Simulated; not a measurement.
# GeH4SO at 6 levels of theory: results, times and hardware

GeH4SO has 7 atoms, and is taken here as neutral and with spin multiplicity 1. A run at the CCSD(T)/def2-TZVPP level (177 basis functions) took 69 s, on 2 threads of an Arm Neoverse V2.

Neighbour distances: Ge–O 2.09 Å, S–O 1.52 Å, Ge–H 1.62 Å, S–H 1.37 to 1.38 Å. Single points, computed with an electronic-structure code. Settings: def2-TZVPP (177 functions). Each one ran with 2 threads of an Arm Neoverse V2.

| Method | Energy (hartree) | Correlation energy (hartree) | HOMO–LUMO gap (eV) | Wall time | Notes |
| --- | --- | --- | --- | --- | --- |
| PBE-D4 | −2552.22577 | – | – | 2.2 s |  |
| r²SCAN-D4 | −2552.71113 | – | – | 5.5 s |  |
| B3LYP-D4 | −2552.86278 | – | – | 3.5 s |  |
| PBE0-D4 | −2552.30391 | – | 4.55 | 3.4 s |  |
| ωB97M-V | −2552.61341 | – | – | 11 s |  |
| CCSD(T) | −2550.77733 | −0.74338 | – | 69 s | 15 frozen orbitals |

With matching settings and hardware, r²SCAN-D4 took about 2.5 times as long as PBE-D4, ωB97M-V about 5.0 times and CCSD(T) about 31 times.

The CCSD(T) run was launched with `dft run in.yaml --threads 2 --pin off --events-out ev --progress --plain --max-ram 4352MiB`.

Each time is the wall time of a single run on a shared host, where other jobs can slow it. The program was a development build of December 2026, and later builds may differ in speed. Unless noted, its times include a search for a lower state from other starts. Results belong to these settings; their convergence is not shown here.
